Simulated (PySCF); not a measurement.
# How long does M06-L take for C10H10IRa?

C10H10IRa has 22 atoms, and is taken here with a charge of −1 and with spin multiplicity 1. A run at the M06-L level (256 basis functions) took 40 s in PySCF, on 4 threads of an Intel Xeon 6975P-C (Granite Rapids), building on an earlier run. Every run below took under a minute.

Neighbour distances: Ra–I 3.46 Å, Ra–C 3.15 Å, C–C 1.42 to 1.43 Å, C–H 1.10 Å. Single points with forces, computed with PySCF 2.14.0. Settings: Ra CRENBL with ECP78, C def2-SVP, H def2-SVP, I def2-SVP with ECP28 (256 functions); density fitting; started from an earlier run. Each one ran with 4 threads of an Intel Xeon 6975P-C (Granite Rapids).

| Method | Energy (hartree) | HOMO–LUMO gap (eV) | Wall time |
| --- | --- | --- | --- |
| BLYP | −708.47177 | 3.11 | 26 s |
| BP86 | −708.95886 | 3.42 | 26 s |
| M06-L | −708.88287 | 3.98 | 40 s |
| TPSS | −708.75903 | 3.46 | 38 s |

No ratio to BLYP is drawn for M06-L or TPSS, because of a start from an earlier run.

The M06-L run was launched with `OMP_NUM_THREADS=4 python run.py`.

Each time is the wall time of a single run on a shared host, where other jobs can slow it. The results hold for the settings shown, and need not be converged.
